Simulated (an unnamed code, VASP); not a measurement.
# How long does HSE06 take for Ca5Pb3S8?

The system is a periodic cell of composition Ca5Pb3S8. A run at the HSE06 level (64 atoms, 1×1×1 shifted k mesh) finished in 25 s in the unnamed code, on one NVIDIA GB200 GPU and 8 threads of an Arm Neoverse V2.

Cell: 64 atoms, space group P1, edges of 11.500 Å, angles of 90°, 23.76 Å³ per atom. Single point with forces, populations and analysis of states, run with the unnamed code. Settings: plane waves to 420 eV with PAW; a 1×1×1 shifted k mesh; no spin polarisation; symmetry off. HSE06 took 25 s on one NVIDIA GB200 GPU and 8 threads of an Arm Neoverse V2. Result: gap 3.28 eV, largest force 0.038 eV/Å.

The cell is the same as above. Single point with forces and stress, computed with VASP 6.6.1. Settings: plane waves to 500 eV with PAW (Ca_sv, Pb_d, S); a 1×1×1 shifted k mesh; no spin polarisation; symmetry off. PBEsol result: gap 2.51 eV, pressure 0.1 GPa, largest force 0.020 eV/Å.

The HSE06 run was launched with `dft run in.yaml --threads 8 --pin off --max-ram 118750MiB --runs-dir r --events-out ev --progress --plain --backend cuda --devices 0, --max-vram 170GiB`.

Times are wall-clock times, each measured once on a host shared with other jobs, which makes it rough. Other jobs may have used the GPU too. The times of the unnamed code are those of a development build of December 2026. Gaps are read on the k mesh, which can miss the band edges. Results belong to these settings; their convergence is not shown here.
